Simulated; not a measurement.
C4H8BN at 3 levels of theory: results, times and hardware

C4H8BN (SMILES BC(C#N)CC) has 14 atoms, and is taken here as neutral and with spin multiplicity 1. A run at the CCSD(T)/def2-SVP level (124 basis functions) finished in 34 s, on 2 threads of an Intel Xeon at 2.5 GHz (Skylake/Cascade Lake). Every run below took under a minute.

Neighbour distances include: C–N 1.16 Å, C–C 1.47 to 1.55 Å, B–C 1.58 Å, C–H 1.10 to 1.12 Å. Single points, computed with an electronic-structure code. Each run used 2 threads of an Intel Xeon at 2.5 GHz (Skylake/Cascade Lake).

Method   Basis                       Energy (hartree)  Correlation energy (hartree)  Wall time  Notes
MP2      def2-TZVPP (298 functions)  −236.28045        −0.95581                      22 s       6 frozen orbitals
CCSD(T)  def2-SVP (124 functions)    −235.93746        −0.87453                      34 s       6 frozen orbitals

No ratio is drawn from the two times, since the runs differ in settings.

Another geometry was used too. Neighbour distances include: C–N 1.14 Å, C–C 1.44 to 1.54 Å, B–C 1.58 Å, C–H 1.09 to 1.10 Å. Single point, computed with an electronic-structure code. Settings: def2-SVP (124 functions); no search from other starts. r²SCAN-D4 took 5.2 s on 2 threads of an Intel Xeon at 2.5 GHz (Skylake/Cascade Lake). Result: energy −236.46855 hartree, HOMO–LUMO gap 5.10 eV.

The CCSD(T)/def2-SVP run was launched with:
    dft run input.yaml --threads 2 --pin off --max-ram 5220MiB --events-out events.jsonl --progress --plain --runs-dir runs

Times are wall-clock times, each measured once on a shared host, where other jobs can slow it. The times of the program are those of a development build of December 2026. Unless noted, its times include a search for a lower state from other starts. Results belong to these settings; their convergence is not shown here.
